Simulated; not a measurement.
# The cost of calculations on Hg5O5

Hg5O5 has 10 atoms, and is taken here as neutral and with spin multiplicity 1. A run at the B3LYP-D4/def2-TZVPD level (430 basis functions) took 54 s, on 4 threads of an Arm Neoverse V2, building on an earlier run. Every run below took under a minute.

Neighbour distances: Hg–Hg 2.87 to 3.13 Å, Hg–O 1.99 to 2.45 Å, O–O 1.27 to 1.45 Å. Single points, computed with an electronic-structure code. Settings: def2-TZVPD (430 functions); no search from other starts; core potential. Each one ran with 4 threads of an Arm Neoverse V2.

| Method | Energy (hartree) | HOMO–LUMO gap (eV) | Wall time | Notes |
| --- | --- | --- | --- | --- |
| PBE-D4 | −1143.33768 | – | 19 s | started from an earlier run |
| B3LYP-D4 | −1143.73662 | 0.61 | 54 s | started from an earlier run |
| PBE0-D4 | −1143.01866 | 0.76 | 52 s |  |

No ratio to PBE-D4 is drawn for B3LYP-D4 or PBE0-D4, because of different settings or a start from an earlier run.

The B3LYP-D4 run was launched with `dft run in.yaml --threads 4 --pin off --events-out ev --progress --plain --max-ram 6963MiB`.

Each time is the wall time of a single run on a host shared with other jobs, which makes it rough. The program was a development build of December 2026, and later builds may differ in speed. The results hold for the settings shown, and need not be converged.
